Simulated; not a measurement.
# C3H9ClHf at 11 levels of theory: results, times and hardware

C3H9ClHf (SMILES [CH3][Hf]([CH3])([CH3])[Cl]) has 14 atoms, and is taken here as neutral and with spin multiplicity 1. A run at the CCSD(T)/def2-SVP level (137 basis functions) needed 28 s, on 4 threads of an Arm Neoverse V2. Every run below took under a minute.

Neighbour distances: Hf–Cl 2.36 Å, Hf–C 2.20 Å, C–H 1.10 Å. Single points, run with an electronic-structure code. Settings: core potential. Each run used 4 threads of an Arm Neoverse V2.

| Method | Basis | Energy (hartree) | Correlation energy (hartree) | HOMO–LUMO gap (eV) | Dipole (D) | Wall time | Notes |
| --- | --- | --- | --- | --- | --- | --- | --- |
| BLYP-D4 | def2-TZVPP (317 functions) | −628.01846 | – | 4.51 | – | 4.4 s |  |
| revPBE-D4 | def2-TZVPP (317 functions) | −628.05486 | – | 4.58 | – | 4.0 s |  |
| B97M-V | def2-TZVPP (317 functions) | −627.99887 | – | 5.19 | – | 19 s |  |
| r²SCAN-D4 | def2-TZVPP (317 functions) | −628.02169 | – | 5.10 | 1.64 | 10 s | also forces |
| HSE06-D4 | def2-TZVPP (317 functions) | −627.77393 | – | 6.02 | – | 7.0 s |  |
| PBE0-D4 | def2-TZVPP (317 functions) | −627.79139 | – | 6.81 | – | 6.5 s |  |
| r²SCANh-D4 | def2-TZVPP (317 functions) | −627.99842 | – | 5.93 | – | 11 s |  |
| B2PLYP | def2-TZVPP (317 functions) | −627.74594 | – | – | – | 12 s | 8 frozen orbitals |
| MP2 | def2-TZVPP (317 functions) | −627.02760 | −1.05676 | – | – | 7.0 s | 8 frozen orbitals |
| RPA@PBE | def2-TZVPP (317 functions) | −627.64426 | −1.73811 | – | – | 14 s | 8 frozen orbitals |
| CCSD(T) | def2-SVP (137 functions) | −626.54710 | −0.88543 | – | – | 28 s | 8 frozen orbitals |

On like hardware and at like settings, B2PLYP/def2-TZVPP took about 2.7 times as long as BLYP-D4/def2-TZVPP, MP2/def2-TZVPP about 1.6 times and RPA@PBE/def2-TZVPP about 3.2 times. No ratio to BLYP-D4/def2-TZVPP is drawn for r²SCAN-D4/def2-TZVPP or CCSD(T)/def2-SVP, since the runs differ in settings.

The CCSD(T)/def2-SVP run was launched with `dft run in.yaml --threads 4 --pin off --events-out ev --progress --plain --max-ram 11315MiB`.

Each time is the wall time of a single run on a host shared with other jobs, which makes it rough. The program was a development build of December 2026, and later builds may differ in speed. Unless noted, its times include a search for a lower state from other starts. The results hold for the settings shown, and need not be converged.
